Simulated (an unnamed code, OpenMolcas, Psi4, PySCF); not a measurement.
# What PBE and CCSD(T) cost for BSiH4O2F

BSiH4O2F (SMILES OB(F)O[SiH3]) has 9 atoms, and is taken here as neutral and with spin multiplicity 1.

Neighbour distances include: Si–O 1.65 Å, B–F 1.33 Å, B–O 1.35 to 1.36 Å, Si–H 1.48 Å. Single points, run with Psi4 1.11. Settings: 6-31G* (82 functions).

| Method | Energy (hartree) | Correlation energy (hartree) | HOMO–LUMO gap (eV) | Dipole (D) | Wall time | Hardware | Notes |
| --- | --- | --- | --- | --- | --- | --- | --- |
| PBE | −566.74564 | – | 7.12 | 1.35 | 17 s | 1 thread, AMD EPYC 7R43 (Zen 3) |  |
| r²SCAN | −567.04532 | – | 8.07 | 1.36 | 26 s | 1 thread, AMD EPYC 9R45 (Zen 5) | also forces |
| HF | −565.30413 | – | 16.43 | 1.41 | 1.6 s | 1 thread, AMD EPYC 9R45 (Zen 5) |  |
| HSE06 | −566.83237 | – | 8.78 | 1.37 | 48 s | 1 thread, AMD EPYC 7R43 (Zen 3) | also forces |
| PBE0 | −566.79142 | – | 9.57 | 1.37 | 12 s | 1 thread, AMD EPYC 9R45 (Zen 5) | also forces |
| ωB97M-V | −567.10625 | – | 13.60 | 1.36 | 2.9 min | 1 thread, AMD EPYC 7R43 (Zen 3) |  |
| DSD-PBEP86 | −566.39610 | – | – | – | 13 s | 1 thread, Intel Xeon Platinum 8375C (Ice Lake) | 9 frozen orbitals; density fitting for correlation |
| MP2 | −565.97085 | −0.66672 | – | – | 2.8 s | 1 thread, AMD EPYC 9R45 (Zen 5) | 9 frozen orbitals |
| MP3 | −565.98543 | −0.68130 | – | – | 6.3 s | 1 thread, Intel Xeon Platinum 8375C (Ice Lake) | 9 frozen orbitals |
| CCSD | −565.99951 | −0.69538 | – | – | 12 s | 1 thread, AMD EPYC 9R45 (Zen 5) | 9 frozen orbitals |
| CCSD(T) | −566.01391 | −0.70978 | – | – | 35 s | 1 thread, AMD EPYC 7R43 (Zen 3) | 9 frozen orbitals |

No ratio to PBE is drawn for the higher levels, since the runs differ in hardware or settings. MP2 gives 94 % of the correlation energy of CCSD(T).

Another geometry was used too. Neighbour distances include: Si–O 1.66 Å, B–F 1.33 Å, B–O 1.35 to 1.36 Å, Si–H 1.48 Å. Single points, computed with the unnamed code. Settings: def2-TZVPP (222 functions).

| Method | Energy (hartree) | Correlation energy (hartree) | HOMO–LUMO gap (eV) | Dipole (D) | Hardware | Notes |
| --- | --- | --- | --- | --- | --- | --- |
| PBE-D4 | −566.93028 | – | 6.93 | 1.26 | 2 threads, AMD EPYC 7R13 (Zen 3) | also forces |
| r²SCAN-D4 | −567.22481 | – | 7.80 | 1.27 | 2 threads, AMD EPYC 7R13 (Zen 3) | also forces |
| B3LYP-D4 | −567.42039 | – | 8.76 | 1.29 | 2 threads, AMD EPYC 7R13 (Zen 3) | also forces |
| B2PLYP | −567.09151 | – | – | – | 2 threads, AMD EPYC 7R13 (Zen 3) | 9 frozen orbitals |
| CCSD(T) | −566.46662 | −0.99222 | – | – | 1 × NVIDIA H100 + 2 threads, AMD EPYC 7R13 (Zen 3) | 9 frozen orbitals |

Neighbour distances include: Si–O 1.65 Å, B–F 1.33 Å, B–O 1.35 to 1.36 Å, Si–H 1.48 Å. Single points, run with PySCF 2.14.0.

| Method | Basis | Energy (hartree) | Correlation energy (hartree) | HOMO–LUMO gap (eV) | Dipole (D) | Hardware | Notes |
| --- | --- | --- | --- | --- | --- | --- | --- |
| PBE | 6-31G* (82 functions) | −566.74564 | – | 7.12 | 1.35 | 1 thread, Arm Neoverse V2 |  |
| r²SCAN | 6-31G* (82 functions) | −567.04533 | – | 8.07 | 1.36 | 1 thread, Arm Neoverse V2 |  |
| B3LYP | 6-31G* (82 functions) | −567.22982 | – | 9.09 | 1.36 | 1 thread, Arm Neoverse V2 |  |
| B2PLYP | 6-31G* (82 functions) | −566.83492 | – | – | – | 1 thread, Arm Neoverse V2 | 9 frozen orbitals |
| MP2 | 6-311G** (122 functions) | −566.19387 | −0.78196 | – | – | 1 thread, Intel Xeon at 2.7 GHz | 9 frozen orbitals; also forces |
| CCSD(T) | 6-31G* (82 functions) | −566.01391 | −0.70978 | – | – | 1 thread, Arm Neoverse V2 | 9 frozen orbitals |

The geometry is the same as just above. Single points, computed with OpenMolcas 26.06. Settings: 6-31G* (82 functions). Each run used 1 thread of an Intel Xeon 6975P-C (Granite Rapids).

| Method | Energy (hartree) | Correlation energy (hartree) | HOMO–LUMO gap (eV) | Dipole (D) | Notes |
| --- | --- | --- | --- | --- | --- |
| PBE | −566.74564 | – | 7.12 | 1.35 | also forces |
| r²SCAN | −567.04533 | – | 8.07 | 1.36 | also forces |
| HF | −565.30413 | – | 16.43 | 1.41 | also forces |
| PBE0 | −566.79142 | – | 9.57 | 1.37 | also forces |
| B2PLYP | −566.83492 | – | – | – | 9 frozen orbitals |
| MP2 | −565.97084 | −0.66672 | – | – | 9 frozen orbitals |
| CCSD(T) | −566.01391 | −0.70978 | – | – | 9 frozen orbitals |

MP2 gives 94 % of the correlation energy of CCSD(T).

The CCSD(T)/def2-TZVPP run was launched with `dft run in.yaml --threads 2 --pin off --events-out ev --progress --plain --max-ram 22528MiB --backend cuda --devices 0, --max-vram 18GiB`.

Times are wall-clock times, each measured once on a shared host, where other jobs can slow it. The unnamed code was a development build of December 2026. The results hold for the settings shown, and need not be converged.
